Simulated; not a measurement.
# Timings for NaAl: PBE, SC-NEVPT2 and more

NaAl has 2 atoms, and is taken here with a charge of −1 and with spin multiplicity 4, which need not be its ground state. A run at the SC-NEVPT2(3,5)/6-31G level (26 basis functions) finished in 2.3 s, on 1 thread of an Arm Neoverse V1.

Neighbour distances: Na–Al 3.17 Å. Single points, run with an electronic-structure code. Hardware for each run: 1 thread of an Arm Neoverse V1.

| Method | Basis | Energy (hartree) | Correlation energy (hartree) | Wall time | Notes |
| --- | --- | --- | --- | --- | --- |
| PBE | aug-cc-pVDZ (54 functions) | −404.43213 | – | 16 s | unrestricted |
| r²SCAN | aug-cc-pVDZ (54 functions) | −404.62319 | – | 38 s | unrestricted; also forces |
| HF | aug-cc-pVDZ (54 functions) | −403.74863 | – | 3.2 s | unrestricted |
| B3LYP | aug-cc-pVDZ (54 functions) | −404.71140 | – | 27 s | unrestricted |
| BHLYP | aug-cc-pVDZ (54 functions) | −404.66580 | – | 28 s | unrestricted |
| CAM-B3LYP | aug-cc-pVDZ (54 functions) | −404.66313 | – | 16 s | unrestricted |
| B2PLYP | aug-cc-pVDZ (54 functions) | −404.43518 | – | 41 s | 10 frozen orbitals; unrestricted |
| MP2 | aug-cc-pVDZ (54 functions) | −403.79306 | −0.04755 | 7.0 s | 10 frozen orbitals; restricted open-shell; also forces |
| RPA@PBE | aug-cc-pVDZ (54 functions) | −403.86857 | −0.14009 | 20 s | 10 frozen orbitals; unrestricted |
| SC-NEVPT2(3,5) | 6-31G (26 functions) | −403.73200 | – | 2.3 s | frozen core; restricted open-shell |

No ratio to PBE/aug-cc-pVDZ is drawn for the higher levels, because of different settings or searches for a lower state. The highest filled level lies above zero in at least one run, where the extra charge is then held only by the finite basis.

The SC-NEVPT2(3,5)/6-31G run was launched with `dft run in.yaml --threads 1 --pin off --events-out ev --progress --plain --max-ram 2393MiB`.

Times are wall-clock times, each measured once on a shared host, where other jobs can slow it. The program was a development build of December 2026, and later builds may differ in speed. Unless noted, its times include a search for a lower state from other starts. Results belong to these settings; their convergence is not shown here.
